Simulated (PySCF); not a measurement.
[The picture that belongs here is missing.]

*Benzene (C₆H₆). Intrinsic bond orbitals (IBO) (occupied and valence-virtual); each surface holds about 70 % of the orbital's density.*

Method: PBE0/def2-SVP; geometry: GFN2-xTB; program: PySCF.

Coordinates in Å:

```
C1       1.3374    0.3584    0.0000
C2       0.3583    1.3374    0.0000
C3      -0.9791    0.9790    0.0000
C4      -1.3374   -0.3584    0.0000
C5      -0.3583   -1.3374    0.0000
C6       0.9791   -0.9790    0.0000
H7       2.3811    0.6381    0.0000
H8       0.6379    2.3811    0.0000
H9      -1.7431    1.7430    0.0000
H10     -2.3811   -0.6381    0.0000
H11     -0.6380   -2.3811    0.0000
H12      1.7432   -1.7430    0.0000
```

**What does each orbital represent in a Lewis picture?**

By panel:
- A: delocalised π orbital over C3, C2 and C4 (C3 50 %, C2 22 %, C4 22 %; −8.4 eV)
- B: delocalised π* orbital over C1, C6 and C2 (C1 50 %, C6 22 %, C2 22 %; 2.5 eV)
- C: σ bond C1–C2 (C1 50 %, C2 50 %; −16.7 eV)

**How do all the valence pairs divide up?**

15 pairs: 12 σ bonds and 3 multicentre orbitals.
